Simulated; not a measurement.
# C2HF3Sn at 11 levels of theory: results, times and hardware

C2HF3Sn (SMILES C#[C][Sn]([F])([F])[F]) has 7 atoms, and is taken here as neutral and with spin multiplicity 1. A run at the CCSD(T)/def2-TZVPP level (219 basis functions) needed 1.8 min, on 4 threads of an Intel Xeon at 2.8 GHz. Every run below took under five minutes.

Neighbour distances: Sn–F 1.89 Å, Sn–C 2.03 Å, C–C 1.20 Å, C–H 1.07 Å. Single points, run with an electronic-structure code. Settings: core potential. Hardware for each run: 4 threads of an Intel Xeon at 2.8 GHz.

| Method | Basis | Energy (hartree) | Correlation energy (hartree) | HOMO–LUMO gap (eV) | Dipole (D) | Wall time | Notes |
| --- | --- | --- | --- | --- | --- | --- | --- |
| BLYP-D4 | def2-TZVPP (219 functions) | −590.75253 | – | 5.01 | – | 1.4 s |  |
| revPBE-D4 | def2-TZVPP (219 functions) | −590.76699 | – | 5.25 | – | 1.4 s |  |
| B97M-V | def2-TZVPP (219 functions) | −590.73100 | – | 5.64 | – | 5.5 s |  |
| r²SCAN-D4 | def2-TZVPP (219 functions) | −590.74788 | – | 5.73 | 4.03 | 2.8 s | also forces |
| CAM-B3LYP-D4 | def2-TZVPP (219 functions) | −590.71543 | – | 9.96 | – | 2.5 s |  |
| HSE06-D4 | def2-TZVPP (219 functions) | −590.43959 | – | 6.76 | – | 2.2 s |  |
| PBE0-D4 | def2-TZVPP (219 functions) | −590.45750 | – | 7.54 | – | 2.0 s |  |
| B2PLYP | def2-TZVPP (219 functions) | −590.40995 | – | – | – | 4.2 s | 9 frozen orbitals |
| MP2 | def2-QZVPP (397 functions) | −589.86823 | −1.66417 | – | – | 12 s | 9 frozen orbitals |
| RPA@PBE | def2-TZVPP (219 functions) | −590.09410 | −2.00020 | – | – | 3.6 s | 9 frozen orbitals |
| CCSD(T) | def2-TZVPP (219 functions) | −589.58267 | −1.40063 | – | – | 1.8 min | 9 frozen orbitals |

With matching settings and hardware, B2PLYP/def2-TZVPP took about 3.0 times as long as BLYP-D4/def2-TZVPP, RPA@PBE/def2-TZVPP about 2.6 times and CCSD(T)/def2-TZVPP about 76 times. No ratio to BLYP-D4/def2-TZVPP is drawn for r²SCAN-D4/def2-TZVPP or MP2/def2-QZVPP, since the runs differ in settings.

The CCSD(T)/def2-TZVPP run was launched with `dft run in.yaml --threads 4 --pin off --events-out ev --progress --plain --max-ram 10444MiB`.

Times are wall-clock times, each measured once on a shared host, where other jobs can slow it. The program was a development build of December 2026, and later builds may differ in speed. Unless noted, its times include a search for a lower state from other starts. The results hold for the settings shown, and need not be converged.
